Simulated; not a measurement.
# C2H13PSi3: results and run times by method

C2H13PSi3 (SMILES C[SiH](C)[SiH2]P[SiH3]) has 19 atoms, and is taken here as neutral and with spin multiplicity 1. A run at the CCSD(T)/def2-SVP level (165 basis functions) took 35 s, on 4 threads of an Arm Neoverse V1. Every run below took under a minute.

Neighbour distances include: Si–P 2.28 to 2.29 Å, Si–Si 2.37 Å, Si–C 1.89 to 1.90 Å, P–H 1.43 Å. Single points, run with an electronic-structure code. Each one ran with 4 threads of an Arm Neoverse V1.

| Method | Basis | Energy (hartree) | Correlation energy (hartree) | Wall time | Notes |
| --- | --- | --- | --- | --- | --- |
| MP2 | def2-TZVPP (412 functions) | −1291.83879 | −0.89546 | 14 s | 22 frozen orbitals |
| CCSD(T) | def2-SVP (165 functions) | −1291.27752 | −0.84804 | 35 s | 22 frozen orbitals |

No cost ratio is given, since the runs differ in settings.

Another geometry was used too. Neighbour distances include: Si–P 2.22 to 2.24 Å, Si–Si 2.33 Å, Si–C 1.90 to 1.91 Å, P–H 1.38 Å. Single point, computed with an electronic-structure code. Settings: def2-SVP (165 functions); no search from other starts. r²SCAN-D4 took 3.0 s on 4 threads of an Arm Neoverse V1. Result: energy −1293.29283 hartree.

The CCSD(T)/def2-SVP run was launched with `dft run input.yaml --threads 4 --pin off --max-ram 7830MiB --events-out events.jsonl --progress --plain --runs-dir runs`.

Times are wall-clock times, each measured once on a shared host, where other jobs can slow it. The program was a development build of December 2026, and later builds may differ in speed. Unless noted, its times include a search for a lower state from other starts. The results hold for the settings shown, and need not be converged.
